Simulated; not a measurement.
# How long does CCSD(T) take for C4H4OS?

C4H4OS (SMILES O=CC#CCS) has 10 atoms, and is taken here as neutral and with spin multiplicity 1. A run at the CCSD(T)/def2-SVP level (108 basis functions) took 18 s, on 2 threads of an Intel Xeon at 2.5 GHz (Skylake/Cascade Lake).

Neighbour distances include: C–S 1.85 Å, C–O 1.21 Å, C–C 1.22 to 1.45 Å, S–H 1.35 Å. Single points, computed with an electronic-structure code. Hardware for each run: 2 threads of an Intel Xeon at 2.5 GHz (Skylake/Cascade Lake).

| Method | Basis | Energy (hartree) | Correlation energy (hartree) | Wall time | Notes |
| --- | --- | --- | --- | --- | --- |
| MP2 | def2-TZVPP (253 functions) | −627.23559 | −1.02470 | 19 s | 10 frozen orbitals |
| CCSD(T) | def2-SVP (108 functions) | −626.70833 | −0.90005 | 18 s | 10 frozen orbitals |

No cost ratio is given, since the runs differ in settings.

Another geometry was used too. Neighbour distances include: C–S 1.85 Å, C–O 1.20 Å, C–C 1.21 to 1.43 Å, S–H 1.33 Å. Single point, run with an electronic-structure code. Settings: def2-SVP (108 functions); no search from other starts. r²SCAN-D4 took 3.3 s on 2 threads of an Intel Xeon at 2.5 GHz (Skylake/Cascade Lake). Result: energy −627.70115 hartree, HOMO–LUMO gap 3.55 eV.

The CCSD(T)/def2-SVP run was launched with `dft run input.yaml --threads 2 --pin off --max-ram 5220MiB --events-out events.jsonl --progress --plain --runs-dir runs`.

Times are wall-clock times, each measured once on a shared host, where other jobs can slow it. The times of the program are those of a development build of December 2026. Unless noted, its times include a search for a lower state from other starts. The results hold for the settings shown, and need not be converged.
